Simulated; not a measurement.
Timings for C2GeN: HF and r²SCAN

C2GeN (SMILES [C]#C[N+]#[Ge-]) has 4 atoms, and is taken here as neutral and with spin multiplicity 2. A run at the r²SCAN-D4/def2-SVP level (74 basis functions) finished in 13 s, on 1 thread of an AMD EPYC (Zen 3). Every run below took under a minute.

Neighbour distances: Ge–N 1.67 Å, C–N 1.28 Å, C–C 1.25 Å. Single points, computed with an electronic-structure code. Settings: unrestricted. Each run used 1 thread of an AMD EPYC (Zen 3).

Method     Basis                    Energy (hartree)  Wall time  Notes
r²SCAN-D4  def2-SVP (74 functions)  −2207.34575       13 s       no search from other starts
HF         STO-3G (33 functions)    −2180.12836       19 s

No ratio is drawn from the two times, since the runs differ in settings. ⟨S²⟩ of the unrestricted determinant reaches 2.17, against 0.75 for a pure spin state.

The r²SCAN-D4/def2-SVP run was launched with:
    dft run input.yaml --threads 1 --pin off --max-ram 2610MiB --events-out events.jsonl --progress --plain --runs-dir runs

Each time is the wall time of a single run on a shared host, where other jobs can slow it. The program was a development build of December 2026, and later builds may differ in speed. Unless noted, its times include a search for a lower state from other starts. The results hold for the settings shown, and need not be converged.
